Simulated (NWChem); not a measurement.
# CH4GaSe at 2 levels of theory: results, times and hardware

CH4GaSe (SMILES [CH3][Ga][SeH]) has 7 atoms, and is taken here as neutral and with spin multiplicity 2. A run at the PBE0/def2-SVP level (98 basis functions) took 39 s in NWChem, on 1 thread of an Intel Xeon Platinum 8559C (Emerald Rapids). Every run below took under a minute.

Neighbour distances: Ga–Se 2.37 Å, Ga–C 2.00 Å, Se–H 1.47 Å, C–H 1.09 Å. Single points with forces, computed with NWChem 7.3.0. Settings: def2-SVP (98 functions); unrestricted. Each one ran with 1 thread of an Intel Xeon Platinum 8559C (Emerald Rapids).
- HF: 38 s; energy −4362.73480 hartree, dipole 1.79 D
- PBE0: 39 s; energy −4365.77211 hartree, dipole 1.39 D

No ratio is drawn from the two times, since the runs differ in settings.

The PBE0 run was launched with `nwchem nw.nw > nw.out`.

Times are wall-clock times, each measured once on a shared host, where other jobs can slow it. The results hold for the settings shown, and need not be converged.
